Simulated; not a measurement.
# The cost of calculations on AlSiH2OBrF

AlSiH2OBrF (SMILES [F][AlH][O][SiH+]Br) has 7 atoms, and is taken here with a charge of +1 and with spin multiplicity 1. A run at the CCSD(T)/def2-SVP level (106 basis functions) finished in 6.6 s, on 2 threads of an Intel Xeon Platinum 8375C (Ice Lake). Every run below took under ten seconds.

Neighbour distances include: Si–Br 2.13 Å, Al–F 1.64 Å, Si–O 1.57 Å, Al–O 1.78 Å. Single points, run with an electronic-structure code. Hardware for each run: 2 threads of an Intel Xeon Platinum 8375C (Ice Lake).
- PBE0 (def2-TZVPD, 241 functions; also forces): 9.0 s; energy −3281.65383 hartree, HOMO–LUMO gap 6.48 eV
- MP2 (def2-TZVPP, 222 functions; 21 frozen orbitals): 4.5 s; energy −3279.71291 hartree, correlation energy −0.92180 hartree
- CCSD(T) (def2-SVP, 106 functions; 21 frozen orbitals): 6.6 s; energy −3278.82254 hartree, correlation energy −0.76968 hartree

No ratio to PBE0/def2-TZVPD is drawn for MP2/def2-TZVPP or CCSD(T)/def2-SVP, since the runs differ in settings.

Another geometry was used too. Neighbour distances include: Si–Br 2.14 Å, Al–F 1.63 Å, Si–O 1.57 Å, Al–O 1.77 Å. Single point, run with an electronic-structure code. Settings: def2-SVP (106 functions); no search from other starts. r²SCAN-D4 took 1.6 s on 2 threads of an Intel Xeon Platinum 8375C (Ice Lake). Result: energy −3281.49732 hartree, HOMO–LUMO gap 4.65 eV.

The CCSD(T)/def2-SVP run was launched with `dft run input.yaml --threads 2 --pin off --max-ram 4350MiB --events-out events.jsonl --progress --plain --runs-dir runs`.

Times are wall-clock times, each measured once on a shared host, where other jobs can slow it. The program was a development build of December 2026, and later builds may differ in speed. Unless noted, its times include a search for a lower state from other starts. Results belong to these settings; their convergence is not shown here.
